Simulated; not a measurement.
# How long does r²SCAN take for C3H8Ge?

C3H8Ge (SMILES [CH2][CH2][GeH+][CH3]) has 12 atoms, and is taken here with a charge of +1 and with spin multiplicity 2. A run at the r²SCAN-D4/def2-SVP level (114 basis functions) took 4.5 s, on 2 threads of an Arm Neoverse V1. Every run below took under ten seconds.

Neighbour distances: Ge–C 2.02 to 2.36 Å, C–C 1.36 Å, Ge–H 1.59 Å, C–H 1.08 to 1.09 Å. Single points, computed with an electronic-structure code. Settings: unrestricted. Each one ran with 2 threads of an Arm Neoverse V1.

| Method | Basis | Energy (hartree) | Wall time | Notes |
| --- | --- | --- | --- | --- |
| r²SCAN-D4 | def2-SVP (114 functions) | −2195.36774 | 4.5 s | no search from other starts |
| HF | STO-3G (41 functions) | −2168.36882 | 0.32 s |  |

No cost ratio is given, since the runs differ in settings.

The r²SCAN-D4/def2-SVP run was launched with `dft run input.yaml --threads 2 --pin off --max-ram 4350MiB --events-out events.jsonl --progress --plain --runs-dir runs`.

Each time is the wall time of a single run on a host shared with other jobs, which makes it rough. The times of the program are those of a development build of December 2026. Unless noted, its times include a search for a lower state from other starts. Results belong to these settings; their convergence is not shown here.
